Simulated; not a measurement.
The cost of calculations on AgCu2

AgCu2 has 3 atoms, and is taken here with a charge of −1 and with spin multiplicity 1. A run at the PBE0-D4/def2-TZVPD level (136 basis functions) took 2.9 s, on 4 threads of an Arm Neoverse V2, building on an earlier run. Every run below took under ten seconds.

Neighbour distances: Ag–Cu 2.46 to 2.65 Å, Cu–Cu 2.27 Å. Single points, run with an electronic-structure code. Settings: def2-TZVPD (136 functions); no search from other starts; core potential; started from an earlier run. Each one ran with 4 threads of an Arm Neoverse V2.

Method     Energy (hartree)  HOMO–LUMO gap (eV)  Wall time
PBE-D4     −3427.63135       –                   1.8 s
r²SCAN-D4  −3428.10892       0.06                3.7 s
PBE0-D4    −3427.58418       0.92                2.9 s

No ratio to PBE-D4 is drawn for r²SCAN-D4 or PBE0-D4, because of a start from an earlier run. The highest filled level lies above zero in at least one run, where the extra charge is then held only by the finite basis.

The PBE0-D4 run was launched with:
    dft run in.yaml --threads 4 --pin off --events-out ev --progress --plain --max-ram 3916MiB

Each time is the wall time of a single run on a host shared with other jobs, which makes it rough. The times of the program are those of a development build of December 2026. Results belong to these settings; their convergence is not shown here.
